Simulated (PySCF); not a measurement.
# The cost of calculations on C8H10

C8H10 (SMILES C1=CC1=CC1CCC1) has 18 atoms, and is taken here as neutral and with spin multiplicity 1. A TDDFT calculation at the PBE0/def2-SVPD level (240 basis functions) finished in 41 s in PySCF, on 1 thread of an Intel Xeon Platinum 8488C (Sapphire Rapids). Every run below took under a minute.

Neighbour distances: C–C 1.31 to 1.55 Å, C–H 1.06 to 1.09 Å. TDDFT calculations with polarisability, run with PySCF 2.14.0 (with in-house routines). Settings: def2-SVPD (240 functions); density fitting. Each one ran with 1 thread of an Intel Xeon Platinum 8488C (Sapphire Rapids).

| Method | Lowest singlet excitation (eV) | HOMO–LUMO gap (eV) | Wall time | Notes |
| --- | --- | --- | --- | --- |
| PBE0 | 4.03 | 5.18 | 41 s | 6 singlets and 2 triplets; also fields on a grid |
| ωB97X-D | 4.37 | 8.85 | 32 s | 3 singlets and 5 triplets |

No cost ratio is given, since the runs differ in settings.

Times are wall-clock times, each measured once on a host shared with other jobs, which makes it rough. The results hold for the settings shown, and need not be converged.
